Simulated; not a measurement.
How long does CCSD(T) take for Si2H5O?

Si2H5O has 8 atoms, and is taken here with a charge of +1 and with spin multiplicity 1. A run at the CCSD(T)/def2-TZVP level (135 basis functions) needed 19 s, on 1 thread of an Arm Neoverse V2. Every run below took under a minute.

Neighbour distances: Si–O 1.57 to 1.76 Å, Si–H 1.47 to 1.48 Å. Single points, computed with an electronic-structure code. Settings: def2-TZVP (135 functions). Each one ran with 1 thread of an Arm Neoverse V2.

Method   Energy (hartree)  Correlation energy (hartree)  Wall time  Notes
PBE      −656.63097        –                             2.4 s
SVWN5    −654.12765        –                             1.5 s
r²SCAN   −656.92889        –                             6.0 s
HF       −655.49487        –                             1.4 s
B3LYP    −657.07515        –                             3.6 s
PBE0-D4  −656.69472        –                             3.3 s
ωB97M-V  −656.95067        –                             12 s
MP2      −655.93573        −0.44085                      2.1 s      11 frozen orbitals
CCSD(T)  −655.99028        −0.49540                      19 s       11 frozen orbitals

With matching settings and hardware, r²SCAN took about 2.5 times as long as PBE, ωB97M-V about 4.9 times and MP2 about 0.86 times. A ratio under one can come from fewer iterations or a quieter host. No ratio to PBE is drawn for CCSD(T), since the runs differ in settings. MP2 gives 89 % of the correlation energy of CCSD(T).

The CCSD(T) run was launched with:
    dft run in.yaml --threads 1 --pin off --max-ram 3480MiB --events-out events.jsonl --progress --plain --runs-dir runs

Each time is the wall time of a single run on a shared host, where other jobs can slow it. The program was a development build of December 2026, and later builds may differ in speed. Unless noted, its times include a search for a lower state from other starts. The results hold for the settings shown, and need not be converged.
